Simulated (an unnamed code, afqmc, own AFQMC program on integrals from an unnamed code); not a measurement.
What PBE cost for CH4S

CH4S has 6 atoms, and is taken here as neutral and with spin multiplicity 3, which need not be its ground state. A run at the AFQMC/CISD/cc-pVTZ level (120 basis functions) finished in afqmc, on one NVIDIA H100 GPU and 2 threads of an AMD EPYC 7R13 (Zen 3), building on an earlier run.

Neighbour distances: S–H 1.38 Å, C–H 1.09 Å. No bond of normal length joins CH3 and HS, which come within 1.45 Å. The geometry need not be a minimum. Single points, computed with the unnamed code.

Method         Basis                       Energy (hartree)  Correlation energy (hartree)  Dipole (D)  Wall time  Hardware                                           Notes
PBE            cc-pVDZ (52 functions)      −438.33750        –                             –           13 s       1 thread, Arm Neoverse V1                          unrestricted
r²SCAN         cc-pVDZ (52 functions)      −438.52212        –                             1.92        46 s       1 thread, Arm Neoverse V1                          unrestricted; also forces
HF             cc-pVDZ (52 functions)      −437.62561        –                             –           1.3 s      1 thread, Arm Neoverse V1                          unrestricted
B3LYP          cc-pVDZ (52 functions)      −438.59650        –                             –           11 s       1 thread, Arm Neoverse V1                          unrestricted
CAM-B3LYP      cc-pVDZ (52 functions)      −438.55441        –                             –           12 s       1 thread, Arm Neoverse V1                          unrestricted
r²SCANh        cc-pVDZ (52 functions)      −438.51968        –                             –           33 s       1 thread, Arm Neoverse V1                          unrestricted
B2PLYP         cc-pVDZ (52 functions)      −438.38010        –                             –           25 s       1 thread, Arm Neoverse V1                          6 frozen orbitals; unrestricted
MP2            6-31G* (42 functions)       −437.83410        −0.24778                      –           1.6 s      1 thread, Arm Neoverse V1                          no frozen orbitals; restricted open-shell; also forces
RPA@PBE        cc-pVDZ (52 functions)      −438.08312        −0.47583                      –           19 s       1 thread, Arm Neoverse V1                          6 frozen orbitals; unrestricted
MRCISD+Q(4,4)  cc-pVDZ (52 functions)      −437.92792        –                             –           3.8 s      1 thread, Arm Neoverse V1                          frozen core; restricted open-shell
CCSD(T)        cc-pVDZ (52 functions)      −437.92985        −0.30424                      –           14 s       1 thread, Arm Neoverse V1                          6 frozen orbitals; unrestricted; also forces
CCSD(T)        def2-QZVPP (247 functions)  −438.06913        −0.40732                      –           8.5 s      1 × NVIDIA H100 + 1 thread, AMD EPYC 7R13 (Zen 3)  6 frozen orbitals; unrestricted
CCSDT(Q)       cc-pVDZ (52 functions)      −437.93120        −0.30559                      –           74 s       1 thread, Arm Neoverse V1                          6 frozen orbitals; unrestricted

No ratio to PBE/cc-pVDZ is drawn for the higher levels, because of different hardware or settings or searches for a lower state. CCSDT(Q)/cc-pVDZ lies 1.35 millihartree below CCSD(T)/cc-pVDZ.

The geometry is the same as above. Single point, computed with afqmc (an in-house AFQMC program). Settings: cc-pVTZ (120 functions); unrestricted; 14 correlated electrons; integrals made beforehand; AFQMC/CISD (phaseless, with the CISD trial state; statistical error 0.18 millihartree) on one NVIDIA H100 GPU and 2 threads of an AMD EPYC 7R13 (Zen 3). Result: energy −438.03902 hartree.

A busy host probably lengthened the run of AFQMC/CISD.

The AFQMC/CISD/cc-pVTZ run was launched with:
    afqmc ham --method phaseless --trial cisd --walkers 600 --populations 10 --least-time 60 --time-step 0.005 --steps-per-block 50 --equilibration-blocks 28 --max-blocks 4000 --target-error 0.00022 --factor-cut 1e-05 --start spin_pure --seed 6494 --release-times 0.24,0.51,0.99,1.62,2.4 --release-step 0.03 --release-every 3 --taylor-order 6

Each time is the wall time of a single run on a shared host, where other jobs can slow it. Other jobs may have used the GPU too. The times of the unnamed code are those of a development build of December 2026. Unless noted, its times include a search for a lower state from other starts. Results belong to these settings; their convergence is not shown here.
